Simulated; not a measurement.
# How long does CCSD(T) take for B2H3OCl?

B2H3OCl has 7 atoms, and is taken here as neutral and with spin multiplicity 1. A run at the CCSD(T)/def2-TZVPP level (177 basis functions) needed 27 s, on 2 threads of an Arm Neoverse V2. Every run below took under a minute.

Neighbour distances: B–Cl 1.67 Å, B–O 1.20 to 1.64 Å, B–H 1.21 Å. Single points, run with an electronic-structure code. Settings: def2-TZVPP (177 functions). Each one ran with 2 threads of an Arm Neoverse V2.
- PBE-D4: 1.4 s; energy −586.68167 hartree
- r²SCAN-D4: 2.7 s; energy −586.93035 hartree
- B3LYP-D4: 1.8 s; energy −587.07016 hartree
- PBE0-D4: 1.7 s; energy −586.72728 hartree, HOMO–LUMO gap 6.92 eV
- ωB97M-V: 5.5 s; energy −586.96008 hartree
- CCSD(T) (8 frozen orbitals): 27 s; energy −586.27754 hartree, correlation energy −0.69474 hartree

With matching settings and hardware, r²SCAN-D4 took about 2.0 times as long as PBE-D4, ωB97M-V about 4.1 times and CCSD(T) about 20 times.

The CCSD(T) run was launched with `dft run in.yaml --threads 2 --pin off --events-out ev --progress --plain --max-ram 4352MiB`.

Each time is the wall time of a single run on a shared host, where other jobs can slow it. The times of the program are those of a development build of December 2026. Unless noted, its times include a search for a lower state from other starts. Results belong to these settings; their convergence is not shown here.
